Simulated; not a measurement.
# Timings for ZnAs: PBE, PBE0 and more

The system is a crystal of composition ZnAs. A run at the PBE0 level (16 atoms, 4×4×2 k mesh) took 4.2 min, on 6 threads of an Intel Xeon Platinum 8375C (Ice Lake). Every run below took under ten minutes.

Starting cell: 16 atoms, space group Pbca, edges of 5.673, 7.275 and 7.557 Å, angles of 90°, 19.49 Å³ per atom. Relaxations of cell and atoms, run with an electronic-structure code. Settings: no spin polarisation.

| Method | Basis | k mesh | Relaxed volume (Å³/atom) | Gap (eV) | Wall time | Hardware |
| --- | --- | --- | --- | --- | --- | --- |
| PBE | PAW, 420 eV | 6×6×6 | 20.10 | 0.39 | 7.8 min | 1 thread, Intel Xeon 6975P-C (Granite Rapids) |
| r²SCAN | PAW (an earlier set), 500 eV | 6×4×4 | 19.42 | 0.88 | 2.4 min | 6 threads, Intel Xeon Platinum 8375C (Ice Lake) |

No cost ratio is given, since the runs differ in hardware and settings.

Another cell: 16 atoms, space group Pbca, edges of 5.676, 7.240 and 7.561 Å, angles of 90°, 19.42 Å³ per atom. Single point with forces, stress, DOS, Bader charges, populations and fields on a grid, run with an electronic-structure code. Settings: plane waves to 420 eV with PAW (an earlier set); a 4×4×2 k mesh; no spin polarisation. PBE0 took 4.2 min on 6 threads of an Intel Xeon Platinum 8375C (Ice Lake). Result: gap 1.69 eV, pressure 0.8 GPa, largest force 0.097 eV/Å.

The PBE0 run was launched with `dft run input.yaml --threads 6 --pin off --max-ram 14336MiB --backend cpu --events-out ev --progress --plain --runs-dir out`.

Times are wall-clock times, each measured once on a host shared with other jobs, which makes it rough. The program was a development build of December 2026, and later builds may differ in speed. Gaps are read on the k mesh, which can miss the band edges. Results belong to these settings; their convergence is not shown here.
